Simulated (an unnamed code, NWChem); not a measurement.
# GaSiH6OCl: results and run times by method

GaSiH6OCl has 10 atoms, and is taken here as neutral and with spin multiplicity 1. A geometry optimisation at the PBE0-D4/def2-SVP level (112 basis functions) finished in 31 s in the unnamed code, on 4 threads of an Intel Xeon 6975P-C (Granite Rapids).

Neighbour distances at the start include: Ga–Cl 2.16 Å, Ga–O 1.78 Å, Ga–H 1.55 Å, Si–H 1.48 to 1.49 Å. No bond of normal length joins GaH2OCl and SiH4, which come within 2.23 Å. Geometry optimisation, run with the unnamed code. Settings: def2-SVP (112 functions). PBE0-D4 took 31 s on 4 threads of an Intel Xeon 6975P-C (Granite Rapids). Result: energy −2752.28880 hartree, dipole 1.34 D.

Another geometry was used too. Neighbour distances include: Ga–Cl 2.14 Å, Ga–O 1.77 Å, Ga–H 1.54 Å, Si–H 1.48 Å. No bond of normal length joins GaH2OCl and SiH4, which come within 2.07 Å. Single point, computed with NWChem 7.3.0. Settings: def2-SVP, SVWN5. Result: energy −2746.62944 hartree.

The PBE0-D4 run was launched with `dft run input.yaml --threads 4 --pin off --max-ram 5120MiB --backend cpu --events-out ev --progress --plain --runs-dir out`.

Times are wall-clock times, each measured once on a shared host, where other jobs can slow it. The times of the unnamed code are those of a development build of December 2026. Unless noted, its times include a search for a lower state from other starts. Results belong to these settings; their convergence is not shown here.
